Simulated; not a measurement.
# The cost of calculations on Hf3Pb

The system is a crystal of composition Hf3Pb. A relaxation of cell and atoms at the r²SCAN level (4 atoms, 16×16×16 k mesh) took 16 min, on 1 thread of an Arm Neoverse V1.

Starting cell: 4 atoms, space group I4/mmm, edges of 5.650 Å, angles of 135°, 135° and 65.6°, 22.24 Å³ per atom. Relaxations of cell and atoms, run with an electronic-structure code. Settings: a 16×16×16 k mesh; no spin polarisation.
- PBE (plane waves to 420 eV with PAW; also fields on a grid): 6.7 min on 1 thread of an Intel Xeon Platinum 8488C (Sapphire Rapids); relaxed volume 22.72 Å³/atom, no gap
- r²SCAN (plane waves to 500 eV with PAW): 16 min on 1 thread of an Arm Neoverse V1; relaxed volume 22.34 Å³/atom, no gap

No ratio is drawn from the two times, since the runs differ in hardware and settings.

The r²SCAN run was launched with `dft run input.yaml --threads 1 --pin off --max-ram 2560MiB --backend cpu --events-out ev --progress --plain --runs-dir out`.

Each time is the wall time of a single run on a shared host, where other jobs can slow it. The times of the program are those of a development build of December 2026. Results belong to these settings; their convergence is not shown here.
